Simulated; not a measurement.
# The cost of calculations on GaAlSiH3OCl

GaAlSiH3OCl has 8 atoms, and is taken here as neutral and with spin multiplicity 1. A run at the CCSD(T)/def2-SVP level (115 basis functions) needed 16 s, on 2 threads of an AMD EPYC 7R43 (Zen 3). Every run below took under a minute.

Neighbour distances include: Ga–O 1.95 Å, Al–Cl 2.18 Å, Al–Si 2.37 Å, Si–O 1.82 Å. Single points, run with an electronic-structure code. Each run used 2 threads of an AMD EPYC 7R43 (Zen 3).
- PBE0 (def2-TZVPD, 253 functions; also forces): 25 s; energy −2993.49070 hartree, HOMO–LUMO gap 4.64 eV, dipole 2.92 D
- MP2 (def2-TZVPP, 247 functions; 25 frozen orbitals): 16 s; energy −2991.25023 hartree, correlation energy −0.82709 hartree
- CCSD(T) (def2-SVP, 115 functions; 25 frozen orbitals): 16 s; energy −2990.46264 hartree, correlation energy −0.72558 hartree

No ratio to PBE0/def2-TZVPD is drawn for MP2/def2-TZVPP or CCSD(T)/def2-SVP, since the runs differ in settings.

Another geometry was used too. Neighbour distances include: Ga–O 1.83 Å, Al–Cl 2.04 Å, Al–Si 2.41 Å, Si–O 2.05 Å. Single point, computed with an electronic-structure code. Settings: def2-SVP (115 functions); no search from other starts. r²SCAN-D4 took 4.8 s on 2 threads of an AMD EPYC 7R43 (Zen 3). Result: energy −2993.39441 hartree, HOMO–LUMO gap 3.98 eV.

The CCSD(T)/def2-SVP run was launched with `dft run input.yaml --threads 2 --pin off --max-ram 4350MiB --events-out events.jsonl --progress --plain --runs-dir runs`.

Times are wall-clock times, each measured once on a shared host, where other jobs can slow it. The program was a development build of December 2026, and later builds may differ in speed. Unless noted, its times include a search for a lower state from other starts. The results hold for the settings shown, and need not be converged.
